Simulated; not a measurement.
# Sn2H4O6: results and run times by method

Sn2H4O6 has 12 atoms, and is taken here as neutral and with spin multiplicity 3, which need not be its ground state. A run at the PBE0-D4/def2-TZVP level (310 basis functions) needed 29 s, on 4 threads of an Arm Neoverse V2. Every run below took under a minute.

Neighbour distances: Sn–O 1.99 to 2.39 Å, O–O 1.46 to 1.47 Å, O–H 0.97 to 1.01 Å. Single points, computed with an electronic-structure code. Settings: def2-TZVP (310 functions); unrestricted; no search from other starts; core potential. Each one ran with 4 threads of an Arm Neoverse V2.
- PBE-D4 (started from an earlier run): 10 s; energy −881.97721 hartree
- r²SCAN-D4 (started from an earlier run): 23 s; energy −882.35846 hartree
- PBE0-D4: 29 s; energy −881.92885 hartree

No ratio to PBE-D4 is drawn for r²SCAN-D4 or PBE0-D4, because of different settings or a start from an earlier run.

The PBE0-D4 run was launched with `dft run in.yaml --threads 4 --pin off --events-out ev --progress --plain --max-ram 8704MiB`.

Each time is the wall time of a single run on a host shared with other jobs, which makes it rough. The times of the program are those of a development build of December 2026. The results hold for the settings shown, and need not be converged.
